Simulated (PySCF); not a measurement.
# The cost of calculations on CH7Ge2NSi

CH7Ge2NSi (SMILES N#[C][GeH2][GeH2][SiH3]) has 12 atoms, and is taken here as neutral and with spin multiplicity 1. An NMR calculation at the B3LYP/pcSseg-1 level (175 basis functions) finished in 25 s in PySCF, on 1 thread of an Arm Neoverse V1.

Neighbour distances include: Ge–Ge 2.43 Å, Ge–Si 2.38 Å, Ge–C 1.93 Å, C–N 1.16 Å. NMR calculations, computed with PySCF 2.14.0 (with in-house routines). Settings: pcSseg-1 (175 functions); density fitting. Hardware for each run: 1 thread of an Arm Neoverse V1.
- BLYP: 30 s; mean C shielding 59.8 ppm, mean H shielding 27.37 ppm, HOMO–LUMO gap 5.77 eV
- PBE: 30 s; mean C shielding 63.5 ppm, mean H shielding 27.14 ppm, HOMO–LUMO gap 5.82 eV
- B3LYP: 25 s; mean C shielding 58.6 ppm, mean H shielding 27.46 ppm, HOMO–LUMO gap 7.29 eV
- PBE0: 25 s; mean C shielding 62.0 ppm, mean H shielding 27.29 ppm, HOMO–LUMO gap 7.72 eV
- ωB97X-D: 35 s; mean C shielding 61.2 ppm, mean H shielding 27.46 ppm, HOMO–LUMO gap 11.12 eV

At the same numerical settings on the same kind of machine, PBE0 took about 0.83 times as long as PBE. A ratio under one can come from fewer iterations or a quieter host.

Each time is the wall time of a single run on a host shared with other jobs, which makes it rough. The results hold for the settings shown, and need not be converged.
